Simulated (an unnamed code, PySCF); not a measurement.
# Ga2H6O2 at 14 levels of theory: results, times and hardware

Ga2H6O2 has 10 atoms, and is taken here as neutral and with spin multiplicity 1. A run at the CCSD(T)/def2-TZVPP level (242 basis functions) finished in 3.3 min in the unnamed code, on 4 threads of an Arm Neoverse V2.

Neighbour distances: Ga–Ga 2.96 Å, Ga–O 1.96 Å, Ga–H 1.56 Å, O–H 0.96 Å. Single points, run with the unnamed code. Each run used 4 threads of an Arm Neoverse V2.

| Method | Basis | Energy (hartree) | Correlation energy (hartree) | HOMO–LUMO gap (eV) | Wall time | Notes |
| --- | --- | --- | --- | --- | --- | --- |
| BLYP-D4 | def2-TZVPP (242 functions) | −4004.04287 | – | 5.29 | 1.9 s |  |
| revPBE-D4 | def2-TZVPP (242 functions) | −4003.60611 | – | 5.40 | 2.0 s |  |
| B97M-V | def2-TZVPP (242 functions) | −4003.15191 | – | 5.90 | 9.0 s |  |
| r²SCAN-D4 | def2-TZVPP (242 functions) | −4003.83777 | – | 6.07 | 4.7 s | also forces |
| HSE06-D4 | def2-TZVPP (242 functions) | −4003.25106 | – | 6.70 | 3.5 s |  |
| PBE0-D4 | def2-TZVPP (242 functions) | −4003.26022 | – | 7.47 | 3.3 s |  |
| r²SCAN0-D4 | def2-TZVPP (242 functions) | −4003.76282 | – | 7.95 | 6.0 s |  |
| PBE-QIDH | def2-TZVPP (242 functions) | −4002.57029 | – | – | 5.5 s | 20 frozen orbitals |
| MP2 | def2-mTZVPP (150 functions) | −4000.70879 | −0.83754 | – | 3.8 s | 20 frozen orbitals |
| RPA@PBE | def2-TZVPP (242 functions) | −4001.31718 | −1.52156 | – | 4.5 s | 20 frozen orbitals |
| CCSD(T) | def2-TZVPP (242 functions) | −4000.90606 | −1.02004 | – | 3.3 min | 20 frozen orbitals |

On like hardware and at like settings, PBE-QIDH/def2-TZVPP took about 2.9 times as long as BLYP-D4/def2-TZVPP, RPA@PBE/def2-TZVPP about 2.3 times and CCSD(T)/def2-TZVPP about 100 times. No ratio to BLYP-D4/def2-TZVPP is drawn for r²SCAN-D4/def2-TZVPP or MP2/def2-mTZVPP, since the runs differ in settings.

Another geometry was used too. Neighbour distances: Ga–Ga 2.97 Å, Ga–O 1.95 to 1.96 Å, Ga–H 1.54 Å, O–H 0.96 Å. Single points with forces, run with PySCF 2.14.0. Each one ran with 1 thread of an Intel Xeon at 2.5 GHz (Skylake/Cascade Lake).

| Method | Basis | Energy (hartree) | Correlation energy (hartree) | HOMO–LUMO gap (eV) | Dipole (D) | Notes |
| --- | --- | --- | --- | --- | --- | --- |
| BP86 | 6-311G** (160 functions) | −4004.34678 | – | 5.07 | 0.01 |  |
| HF | def2-SVP (122 functions) | −3999.19792 | – | 13.59 | 0.01 |  |
| PBE0 | def2-SVP (122 functions) | −4002.56559 | – | 7.35 | 0.01 |  |
| MP2 | def2-SVP (122 functions) | −4000.02234 | −0.82443 | – | – | 20 frozen orbitals |

The CCSD(T)/def2-TZVPP run was launched with `dft run in.yaml --threads 4 --pin off --events-out ev --progress --plain --max-ram 10444MiB`.

Each time is the wall time of a single run on a shared host, where other jobs can slow it. The unnamed code was a development build of December 2026, and later builds may differ in speed. Unless noted, its times include a search for a lower state from other starts. Results belong to these settings; their convergence is not shown here.
